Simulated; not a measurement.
# C4H8BF: results and run times by method

C4H8BF (SMILES CC1CC1BF) has 14 atoms, and is taken here as neutral and with spin multiplicity 1. A run at the r²SCAN-D4/def2-SVP level (124 basis functions) took 3.0 s, on 2 threads of an Intel Xeon at 2.7 GHz. Every run below took under ten seconds.

Neighbour distances include: B–F 1.32 Å, C–C 1.48 to 1.53 Å, B–C 1.54 Å, C–H 1.08 to 1.09 Å. Single points, computed with an electronic-structure code. Each one ran with 2 threads of an Intel Xeon at 2.7 GHz.
- r²SCAN-D4 (def2-SVP, 124 functions; no search from other starts): 3.0 s; energy −281.59407 hartree
- HF (STO-3G, 38 functions): 0.40 s; energy −276.72866 hartree

No ratio is drawn from the two times, since the runs differ in settings.

The r²SCAN-D4/def2-SVP run was launched with `dft run input.yaml --threads 2 --pin off --max-ram 4350MiB --events-out events.jsonl --progress --plain --runs-dir runs`.

Times are wall-clock times, each measured once on a host shared with other jobs, which makes it rough. The program was a development build of December 2026, and later builds may differ in speed. Unless noted, its times include a search for a lower state from other starts. Results belong to these settings; their convergence is not shown here.
